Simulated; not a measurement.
# C2H6GaNO: results and run times by method

C2H6GaNO has 11 atoms, and is taken here with a charge of −1 and with spin multiplicity 2. A run at the MP2/pcseg-2 level (247 basis functions) finished in 22 s, on 4 threads of an Intel Xeon Platinum 8488C (Sapphire Rapids). Every run below took under a minute.

Neighbour distances include: Ga–N 1.81 Å, C–O 1.34 to 1.42 Å, C–N 1.24 Å, Ga–H 1.56 Å. Single point with forces, run with an electronic-structure code. Settings: pcseg-2 (247 functions); restricted open-shell. MP2 (13 frozen orbitals) took 22 s on 4 threads of an Intel Xeon Platinum 8488C (Sapphire Rapids). Result: energy −2132.75267 hartree, correlation energy −0.93665 hartree.

Another geometry was used too. Neighbour distances include: Ga–N 1.84 Å, C–O 1.33 to 1.47 Å, C–N 1.36 Å, Ga–H 1.37 to 1.77 Å. The geometry need not be a minimum. Single point, run with an electronic-structure code. Settings: def2-SVPD (169 functions); unrestricted. B2PLYP (13 frozen orbitals) took 9.5 s on 4 threads of an Intel Xeon Platinum 8488C (Sapphire Rapids). Result: energy −2133.59006 hartree.

The MP2/pcseg-2 run was launched with `dft run in.yaml --threads 4 --pin off --events-out ev --progress --plain --max-ram 10444MiB`.

Times are wall-clock times, each measured once on a host shared with other jobs, which makes it rough. The program was a development build of December 2026, and later builds may differ in speed. Unless noted, its times include a search for a lower state from other starts. The results hold for the settings shown, and need not be converged.
